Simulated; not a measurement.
C2H4AlNSe at 2 levels of theory: results, times and hardware

C2H4AlNSe (SMILES [SeH]C1=[N][AlH][CH2]1) has 9 atoms, and is taken here as neutral and with spin multiplicity 1. A geometry optimisation at the B3LYP-D4/def2-SVP level (112 basis functions) needed 44 s, on 2 threads of an Arm Neoverse V2. Every run below took under a minute.

Neighbour distances at the start include: C–Se 1.85 Å, Al–N 1.97 Å, Al–C 1.80 Å, C–N 1.32 Å. Geometry optimisations, run with an electronic-structure code. Settings: def2-SVP (112 functions).

Method    Energy (hartree)  Dipole (D)  Wall time  Hardware
PBE-D4    −2776.20169       2.88        11 s       4 threads, AMD EPYC 9R45 (Zen 5)
B3LYP-D4  −2776.92235       2.98        44 s       2 threads, Arm Neoverse V2

No cost ratio is given, since the runs differ in hardware and settings.

The B3LYP-D4 run was launched with:
    dft run input.yaml --threads 2 --pin off --max-ram 3072MiB --backend cpu --events-out ev --progress --plain --runs-dir out

Times are wall-clock times, each measured once on a host shared with other jobs, which makes it rough. The times of the program are those of a development build of December 2026. Unless noted, its times include a search for a lower state from other starts. Results belong to these settings; their convergence is not shown here.
